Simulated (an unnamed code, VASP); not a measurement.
# Timings for Zn16NHO15: PBE, HSE06 and more

The system is a supercell of composition Zn16NHO15. A run at the HSE06 level (33 atoms, 1×1×1 shifted k mesh) needed 36 s in the unnamed code, on 8 threads of an Arm Neoverse V2, building on an earlier run.

Cell: 33 atoms, edges of 6.560, 6.560 and 10.588 Å, angles of 90°, 90° and 120°, 11.96 Å³ per atom. Single points with forces, computed with the unnamed code. Settings: a 1×1×1 shifted k mesh; no spin polarisation. Each one ran with 8 threads of an Arm Neoverse V2.

| Method | Basis | Gap (eV) | Largest force (eV/Å) | Wall time | Notes |
| --- | --- | --- | --- | --- | --- |
| PBE | PAW (an earlier set), 550 eV | 3.15 | 0.036 | 4.8 s |  |
| r²SCAN | PAW (an earlier set), 500 eV | 3.57 | 0.364 | 6.1 s |  |
| HSE06 | PAW (an earlier set), 420 eV | 4.82 | 0.490 | 36 s | started from an earlier run; also populations and analysis of states |

No ratio to PBE is drawn for r²SCAN or HSE06, since the runs differ in settings. At one k point in this cell, the results of HSE06 may be off.

Another structure of this composition: 33 atoms, edges of 6.559, 6.559 and 10.587 Å, angles of 90°, 90° and 120°, 11.95 Å³ per atom. Single point with forces and stress, run with VASP 6.6.1. Settings: plane waves to 520 eV with PAW (H, N, O, Zn); a 1×1×1 k mesh; no spin polarisation; HSE06 (PRECFOCK = Fast) on one NVIDIA H100 GPU and 1 MPI rank on an AMD EPYC 7R13 (Zen 3). Result: gap 2.23 eV, pressure −1.1 GPa, largest force 0.072 eV/Å.

The HSE06 (unnamed code) run was launched with `dft run input.yaml --threads 8 --pin off --max-ram 19783MiB --backend cpu --events-out ev --progress --plain --runs-dir out`.

Times are wall-clock times, each measured once on a host shared with other jobs, which makes it rough. The unnamed code was a development build of December 2026, and later builds may differ in speed. Gaps lie between the cell's highest filled and lowest empty level on the k mesh. The 1×1×1 mesh is coarse, and a denser one would cost more. The results hold for the settings shown, and need not be converged.
